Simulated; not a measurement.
# The cost of calculations on IrCl3

The system is a periodic cell of composition IrCl3. A run at the r²SCAN level (16 atoms, 5×5×3 k mesh) needed 59 s, on 1 thread of an Intel Xeon 6975P-C (Granite Rapids). Every run below took under a minute.

Cell: 16 atoms, edges of 6.106, 6.106 and 11.078 Å, angles of 100.7°, 100.7° and 108.6°, 23.19 Å³ per atom. Single points with forces, stress, populations and field gradients, computed with an electronic-structure code. Settings: a 5×5×3 k mesh; no spin polarisation. Hardware for each run: 1 thread of an Intel Xeon 6975P-C (Granite Rapids).

| Method | Basis | Gap (eV) | Pressure (GPa) | Largest force (eV/Å) | Wall time |
| --- | --- | --- | --- | --- | --- |
| PBE | PAW, 420 eV | 1.91 | 1.2 | 0.045 | 32 s |
| r²SCAN | PAW, 500 eV | 2.29 | −0.4 | 0.079 | 59 s |

No cost ratio is given, since the runs differ in settings.

The r²SCAN run was launched with `dft run input.yaml --threads 1 --pin off --max-ram 2560MiB --backend cpu --events-out ev --progress --plain --runs-dir out`.

Times are wall-clock times, each measured once on a shared host, where other jobs can slow it. The times of the program are those of a development build of December 2026. Gaps are read on the k mesh, which can miss the band edges. Results belong to these settings; their convergence is not shown here.
